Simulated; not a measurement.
# Timings for CH5O2Si: r²SCAN and PBE0

CH5O2Si (SMILES C[SiH]([O-])O) has 9 atoms, and is taken here with a charge of −1 and with spin multiplicity 3, which need not be its ground state. A run at the PBE0/def2-TZVPD level (205 basis functions) took 69 s, on 2 threads of an AMD EPYC (Zen 3).

Neighbour distances include: Si–O 1.59 to 1.74 Å, Si–C 1.91 Å, Si–H 1.53 Å, O–H 0.96 Å. Single point, run with an electronic-structure code. Settings: def2-TZVPD (205 functions); unrestricted. PBE0 took 69 s on 2 threads of an AMD EPYC (Zen 3). Result: energy −480.78795 hartree.

Another geometry was used too. Neighbour distances include: Si–O 1.54 to 1.70 Å, Si–C 1.92 Å, Si–H 1.50 Å, O–H 0.95 Å. Single point, computed with an electronic-structure code. Settings: def2-SVPD (130 functions); unrestricted; no search from other starts. r²SCAN-D4 took 12 s on 2 threads of an AMD EPYC (Zen 3). Result: energy −480.65366 hartree.

The PBE0/def2-TZVPD run was launched with `dft run input.yaml --threads 2 --pin off --max-ram 4350MiB --events-out events.jsonl --progress --plain --runs-dir runs`.

Times are wall-clock times, each measured once on a host shared with other jobs, which makes it rough. The program was a development build of December 2026, and later builds may differ in speed. Unless noted, its times include a search for a lower state from other starts. The results hold for the settings shown, and need not be converged.
